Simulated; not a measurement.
# What MP2 and CCSD(T) cost for C4H2F2Ti

C4H2F2Ti has 9 atoms, and is taken here as neutral and with spin multiplicity 3, which need not be its ground state. A run at the CCSD(T)/def2-SVP level (125 basis functions) needed 2.7 min, on 2 threads of an Intel Xeon Platinum 8488C (Sapphire Rapids). Every run below took under five minutes.

Neighbour distances: Ti–F 1.76 Å, Ti–C 2.14 to 2.28 Å, C–C 1.23 to 1.35 Å, C–H 1.08 to 1.09 Å. Single points, run with an electronic-structure code. Settings: unrestricted. Each one ran with 2 threads of an Intel Xeon Platinum 8488C (Sapphire Rapids).
- MP2 (def2-TZVPP, 278 functions; 11 frozen orbitals): 3.0 min; energy −1201.53062 hartree, correlation energy −1.42243 hartree
- CCSD(T) (def2-SVP, 125 functions; 11 frozen orbitals): 2.7 min; energy −1200.74246 hartree, correlation energy −1.17946 hartree

No cost ratio is given, since the runs differ in settings. ⟨S²⟩ of the unrestricted determinant reaches 2.49, against 2.00 for a pure spin state.

The CCSD(T)/def2-SVP run was launched with `dft run input.yaml --threads 2 --pin off --max-ram 5220MiB --events-out events.jsonl --progress --plain --runs-dir runs`.

Times are wall-clock times, each measured once on a shared host, where other jobs can slow it. The times of the program are those of a development build of December 2026. Unless noted, its times include a search for a lower state from other starts. The results hold for the settings shown, and need not be converged.
